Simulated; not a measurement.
# Timings for Si2NH4O: HF and r²SCAN

Si2NH4O (SMILES O[SiH][N][SiH2]) has 8 atoms, and is taken here as neutral and with spin multiplicity 2. A run at the r²SCAN-D4/def2-SVP level (84 basis functions) took 2.7 s, on 2 threads of an Arm Neoverse V1.

Neighbour distances: Si–O 1.62 Å, Si–N 1.63 to 1.69 Å, Si–H 1.44 to 1.46 Å, O–H 0.95 Å. Single points, run with an electronic-structure code. Settings: unrestricted. Each one ran with 2 threads of an Arm Neoverse V1.

| Method | Basis | Energy (hartree) | Wall time | Notes |
| --- | --- | --- | --- | --- |
| r²SCAN-D4 | def2-SVP (84 functions) | −710.95109 | 2.7 s | no search from other starts |
| HF | STO-3G (32 functions) | −701.01229 | 0.20 s |  |

No cost ratio is given, since the runs differ in settings. ⟨S²⟩ of the unrestricted determinant reaches 1.15, against 0.75 for a pure spin state.

The r²SCAN-D4/def2-SVP run was launched with `dft run input.yaml --threads 2 --pin off --max-ram 4350MiB --events-out events.jsonl --progress --plain --runs-dir runs`.

Times are wall-clock times, each measured once on a host shared with other jobs, which makes it rough. The program was a development build of December 2026, and later builds may differ in speed. Unless noted, its times include a search for a lower state from other starts. Results belong to these settings; their convergence is not shown here.
